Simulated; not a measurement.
# CH2AlO at 2 levels of theory: results, times and hardware

CH2AlO has 5 atoms, and is taken here as neutral and with spin multiplicity 2. A geometry optimisation at the r²SCAN-D4/def2-SVP level (56 basis functions) took 30 s, on 2 threads of an AMD EPYC 7B13 (Zen 3). Every run below took under a minute.

Neighbour distances at the start include: Al–O 1.82 Å, Al–C 1.94 Å, C–O 1.31 Å, O–H 0.99 Å. Geometry optimisation, run with an electronic-structure code. Settings: def2-SVP (56 functions); unrestricted. r²SCAN-D4 took 30 s on 2 threads of an AMD EPYC 7B13 (Zen 3). Result: energy −356.61086 hartree, dipole 3.31 D.

Neighbour distances at the start include: Al–O 2.00 Å, Al–C 1.94 Å, C–O 1.25 Å, O–H 0.97 Å. Geometry optimisation, computed with an electronic-structure code. Settings: def2-SVP (56 functions); unrestricted. PBE-D4 took 16 s on 2 threads of an Arm Neoverse V1. Result: energy −356.44090 hartree, dipole 3.30 D.

The r²SCAN-D4 run was launched with `dft run input.yaml --threads 2 --pin off --max-ram 3072MiB --backend cpu --events-out ev --progress --plain --runs-dir out`.

Each time is the wall time of a single run on a host shared with other jobs, which makes it rough. The times of the program are those of a development build of December 2026. Unless noted, its times include a search for a lower state from other starts. The results hold for the settings shown, and need not be converged.
